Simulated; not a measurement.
# CH3BFO: results and run times by method

CH3BFO has 7 atoms, and is taken here as neutral and with spin multiplicity 2. A run at the B3LYP/def2-TZVP level (142 basis functions) needed 5.1 s, on 1 thread of an Arm Neoverse V1. Every run below took under ten seconds.

Neighbour distances include: C–O 1.34 Å, B–F 1.33 Å, B–C 1.52 Å, O–H 0.96 Å. Single points, computed with an electronic-structure code. Settings: def2-TZVP (142 functions); unrestricted. Each run used 1 thread of an Arm Neoverse V1.
- PBE: 3.9 s; energy −239.66358 hartree
- HF: 1.9 s; energy −238.72031 hartree
- B3LYP: 5.1 s; energy −239.94166 hartree

No ratio to PBE is drawn for B3LYP, since the runs differ in settings.

The B3LYP run was launched with `dft run molecule.yaml --threads 1 --pin off --max-ram 3480MiB --events-out events.jsonl --progress --plain --runs-dir runs`.

Times are wall-clock times, each measured once on a host shared with other jobs, which makes it rough. The times of the program are those of a development build of December 2026. Unless noted, its times include a search for a lower state from other starts. The results hold for the settings shown, and need not be converged.
